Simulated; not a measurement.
# Hf8O15F: results and run times by method

The system is a supercell of composition Hf8O15F. A run at the HSE06 level (24 atoms, 1×1×1 shifted k mesh) took 63 s, on 8 threads of an Intel Xeon Platinum 8259CL (Cascade Lake), building on an earlier run. Every run below took under five minutes.

Cell: 24 atoms, edges of 7.192, 7.352 and 7.330 Å, angles of 58.7°, 60.8° and 60.5°, 11.41 Å³ per atom. Single points with forces, computed with an electronic-structure code. Settings: a 1×1×1 shifted k mesh; spin-polarised; total moment held. Each one ran with 8 threads of an Intel Xeon Platinum 8259CL (Cascade Lake).

| Method | Basis | Gap (eV) | Largest force (eV/Å) | Net moment (μB) | Wall time | Notes |
| --- | --- | --- | --- | --- | --- | --- |
| PBE | PAW (an earlier set), 550 eV | 0.57 | 0.029 | 1.00 | 9.4 s |  |
| r²SCAN | PAW (an earlier set), 500 eV | 0.81 | 0.185 | 1.00 | 15 s |  |
| HSE06 | PAW (an earlier set), 420 eV | 1.43 | 0.236 | 1.00 | 63 s | started from an earlier run; also populations, field gradients and analysis of states |

No ratio to PBE is drawn for r²SCAN or HSE06, since the runs differ in settings. At one k point in this cell, the results of HSE06 may be off.

The HSE06 run was launched with `dft run input.yaml --threads 8 --pin off --max-ram 18841MiB --backend cpu --events-out ev --progress --plain --runs-dir out`.

Each time is the wall time of a single run on a shared host, where other jobs can slow it. The times of the program are those of a development build of December 2026. With spin, its times can include a search for a lower state. Gaps lie between the cell's highest filled and lowest empty level on the k mesh. The 1×1×1 mesh is coarse, and a denser one would cost more. The results hold for the settings shown, and need not be converged.
